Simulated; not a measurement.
# C4H7FNS at 3 levels of theory: results, times and hardware

C4H7FNS (SMILES C[N+]#CCSCF) has 14 atoms, and is taken here with a charge of +1 and with spin multiplicity 1. A run at the CCSD(T)/def2-SVP level (137 basis functions) needed 24 s, on 4 threads of an Arm Neoverse V1.

Neighbour distances include: C–S 1.82 to 1.84 Å, C–F 1.37 Å, C–N 1.15 to 1.42 Å, C–C 1.45 Å. Single points, run with an electronic-structure code. Each run used 4 threads of an Arm Neoverse V1.

| Method | Basis | Energy (hartree) | Correlation energy (hartree) | Wall time | Notes |
| --- | --- | --- | --- | --- | --- |
| MP2 | def2-TZVPP (326 functions) | −708.08870 | −1.26063 | 7.8 s | 11 frozen orbitals |
| CCSD(T) | def2-SVP (137 functions) | −707.42483 | −1.09925 | 24 s | 11 frozen orbitals |

No cost ratio is given, since the runs differ in settings.

Another geometry was used too. Neighbour distances include: C–S 1.82 to 1.86 Å, C–F 1.36 Å, C–N 1.15 to 1.37 Å, C–C 1.41 Å. Single point, computed with an electronic-structure code. Settings: def2-SVP (137 functions); no search from other starts. r²SCAN-D4 took 1.7 s on 4 threads of an Arm Neoverse V1. Result: energy −708.56574 hartree.

The CCSD(T)/def2-SVP run was launched with `dft run input.yaml --threads 4 --pin off --max-ram 7830MiB --events-out events.jsonl --progress --plain --runs-dir runs`.

Each time is the wall time of a single run on a host shared with other jobs, which makes it rough. The times of the program are those of a development build of December 2026. Unless noted, its times include a search for a lower state from other starts. The results hold for the settings shown, and need not be converged.
